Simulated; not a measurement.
# CH3ClFSi at 2 levels of theory: results, times and hardware

CH3ClFSi (SMILES F[SiH2][CH]Cl) has 7 atoms, and is taken here as neutral and with spin multiplicity 2. A run at the r²SCAN-D4/def2-SVP level (79 basis functions) finished in 2.6 s, on 1 thread of an Intel Xeon Platinum 8488C (Sapphire Rapids). Every run below took under ten seconds.

Neighbour distances include: C–Cl 1.69 Å, Si–F 1.61 Å, Si–C 1.85 Å, Si–H 1.46 Å. Single points, computed with an electronic-structure code. Settings: unrestricted. Each run used 1 thread of an Intel Xeon Platinum 8488C (Sapphire Rapids).

| Method | Basis | Energy (hartree) | Wall time | Notes |
| --- | --- | --- | --- | --- |
| r²SCAN-D4 | def2-SVP (79 functions) | −888.97695 | 2.6 s | no search from other starts |
| HF | STO-3G (31 functions) | −877.34269 | 0.26 s |  |

No ratio is drawn from the two times, since the runs differ in settings.

The r²SCAN-D4/def2-SVP run was launched with `dft run input.yaml --threads 1 --pin off --max-ram 2610MiB --events-out events.jsonl --progress --plain --runs-dir runs`.

Times are wall-clock times, each measured once on a shared host, where other jobs can slow it. The times of the program are those of a development build of December 2026. Unless noted, its times include a search for a lower state from other starts. Results belong to these settings; their convergence is not shown here.
